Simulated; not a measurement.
# MgZn3O4 at 3 levels of theory: results, times and hardware

The system is a crystal of composition MgZn3O4. A run at the r²SCAN level (8 atoms, 8×8×4 k mesh) finished in 34 s, on 1 thread of an Intel Xeon 6975P-C (Granite Rapids), building on an earlier run.

Cell: 8 atoms, space group P-4m2, edges of 3.274, 3.274 and 9.166 Å, angles of 90°, 12.28 Å³ per atom. Single points, run with an electronic-structure code. Settings: no spin polarisation. Hardware for each run: 1 thread of an Intel Xeon 6975P-C (Granite Rapids).
- PBE (plane waves to 420 eV with PAW; 4×4×2 mesh; also forces and stress): 1.9 s; gap 1.17 eV, pressure 0.0 GPa, largest force 0.006 eV/Å
- PBEsol (plane waves to 420 eV with PAW; 8×8×4 mesh; also forces, stress, bands on a path, DOS, Bader charges, populations and fields on a grid): 1.7 min; gap 1.08 eV, pressure −5.2 GPa, largest force 0.179 eV/Å
- r²SCAN (plane waves to 500 eV with PAW; 8×8×4 mesh; started from an earlier run; also bands on a path): 34 s; gap 1.63 eV

No ratio to PBE is drawn for r²SCAN, since the runs differ in settings.

The r²SCAN run was launched with `dft run input.yaml --threads 1 --pin off --max-ram 2560MiB --backend cpu --events-out ev --progress --plain --runs-dir out`.

Times are wall-clock times, each measured once on a shared host, where other jobs can slow it. The times of the program are those of a development build of December 2026. Gaps are read on the k mesh, which can miss the band edges. The results hold for the settings shown, and need not be converged.
